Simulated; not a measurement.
# How long does CCSD(T) take for C3H2BrClN2?

C3H2BrClN2 (SMILES Clc1cn[nH]c1Br) has 9 atoms, and is taken here as neutral and with spin multiplicity 1. A run at the CCSD(T)/def2-SVP level (130 basis functions) finished in 34 s, on 2 threads of an Arm Neoverse V2. Every run below took under a minute.

Neighbour distances include: C–Br 1.86 Å, C–Cl 1.71 Å, N–N 1.34 Å, C–N 1.33 to 1.36 Å. Single points, computed with an electronic-structure code. Hardware for each run: 2 threads of an Arm Neoverse V2.
- MP2 (def2-TZVPP, 273 functions; 19 frozen orbitals): 12 s; energy −3256.96820 hartree, correlation energy −1.34120 hartree
- CCSD(T) (def2-SVP, 130 functions; 19 frozen orbitals): 34 s; energy −3256.04416 hartree, correlation energy −1.14743 hartree

No cost ratio is given, since the runs differ in settings.

Another geometry was used too. Neighbour distances include: C–Br 1.86 Å, C–Cl 1.71 Å, N–N 1.33 Å, C–N 1.32 to 1.35 Å. Single point, run with an electronic-structure code. Settings: def2-SVP (130 functions); no search from other starts. r²SCAN-D4 took 3.3 s on 2 threads of an Arm Neoverse V2. Result: energy −3258.57065 hartree, HOMO–LUMO gap 5.16 eV.

The CCSD(T)/def2-SVP run was launched with `dft run input.yaml --threads 2 --pin off --max-ram 5220MiB --events-out events.jsonl --progress --plain --runs-dir runs`.

Times are wall-clock times, each measured once on a shared host, where other jobs can slow it. The times of the program are those of a development build of December 2026. Unless noted, its times include a search for a lower state from other starts. Results belong to these settings; their convergence is not shown here.
